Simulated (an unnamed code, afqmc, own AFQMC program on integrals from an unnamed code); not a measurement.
What PBE and CCSDT(Q) cost for LiP

LiP has 2 atoms, and is taken here as neutral and with spin multiplicity 3, which need not be its ground state. A run at the CCSDT(Q)/aug-cc-pVDZ level (50 basis functions) took 16 s in the unnamed code, on 1 thread of an Arm Neoverse V2.

Neighbour distances: Li–P 2.45 Å. Single points, run with the unnamed code. Settings: unrestricted.

Method    Basis                        Energy (hartree)  Correlation energy (hartree)  Wall time  Hardware                                           Notes
PBE       aug-cc-pVDZ (50 functions)   −348.62668        –                             2.5 s      1 thread, Arm Neoverse V2
r²SCAN    aug-cc-pVDZ (50 functions)   −348.77930        –                             5.5 s      1 thread, Arm Neoverse V2
B3LYP     aug-cc-pVDZ (50 functions)   −348.83658        –                             1.4 s      1 thread, Arm Neoverse V2
PBE0      aug-cc-pVDZ (50 functions)   −348.66290        –                             1.3 s      1 thread, Arm Neoverse V2
ωB97M-V   aug-cc-pVDZ (50 functions)   −348.78283        –                             7.5 s      1 thread, Arm Neoverse V2
B2PLYP    aug-cc-pVDZ (50 functions)   −348.66789        –                             1.8 s      1 thread, Arm Neoverse V2                          6 frozen orbitals
CCSD(T)   def2-TZVPPD (70 functions)   −348.30570        −0.13684                      14 s       1 × NVIDIA H100 + 1 thread, AMD EPYC 7R13 (Zen 3)  6 frozen orbitals
CCSD(T)   def2-QZVPPD (111 functions)  −348.32451        −0.14571                      18 s       1 × NVIDIA H100 + 1 thread, AMD EPYC 7R13 (Zen 3)  6 frozen orbitals
CCSDT(Q)  aug-cc-pVDZ (50 functions)   −348.28098        −0.11353                      16 s       1 thread, Arm Neoverse V2                          6 frozen orbitals

No ratio to PBE/aug-cc-pVDZ is drawn for the higher levels, because of different hardware or settings or searches for a lower state.

The geometry is the same as above. Single point, run with afqmc (an in-house AFQMC program). Settings: aug-cc-pVDZ (50 functions); unrestricted; 6 correlated electrons; integrals made beforehand. AFQMC/CISD (phaseless, with the CISD trial state; statistical error 0.28 millihartree) result: energy −348.28091 hartree.

The CCSDT(Q)/aug-cc-pVDZ run was launched with:
    dft run in.yaml --threads 1 --pin off --events-out ev --progress --plain --max-ram 1382MiB

Times are wall-clock times, each measured once on a host shared with other jobs, which makes it rough. Other jobs may have used the GPU too. The times of the unnamed code are those of a development build of December 2026. Unless noted, its times include a search for a lower state from other starts. The results hold for the settings shown, and need not be converged.
